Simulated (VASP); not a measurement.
# Pd4 at 3 levels of theory: results, times and hardware

The system is a slab of composition Pd4. A run at the r²SCAN level (4 atoms, 24×24×1 k mesh) took 13 min in VASP, with 1 MPI rank on an AMD EPYC (Zen 5).

Cell: 4 atoms, edges of 2.751, 2.751 and 20.739 Å, angles of 90°, 90° and 120°. Single points with forces and stress, run with VASP 6.6.1. Settings: a 24×24×1 k mesh; no spin polarisation. Each run used 1 MPI rank on an AMD EPYC (Zen 5).
- LDA (plane waves to 400 eV with PAW (Pd)): 2.6 min; no gap, largest force 0.437 eV/Å
- PBE-D3(BJ) (plane waves to 400 eV with PAW (Pd)): 2.6 min; no gap, largest force 0.009 eV/Å
- r²SCAN (plane waves to 440 eV with PAW (Pd); also fields on a grid): 13 min; no gap, largest force 0.064 eV/Å

No ratio to PBE-D3(BJ) is drawn for r²SCAN, since the runs differ in settings. The time of r²SCAN includes a first step with PBE, which took 2.4 min.

Each step of the r²SCAN run was launched with `mpirun -np 1 vasp_std > vasp.out`.

Each time is the wall time of a single run on a host shared with other jobs, which makes it rough. The results hold for the settings shown, and need not be converged.
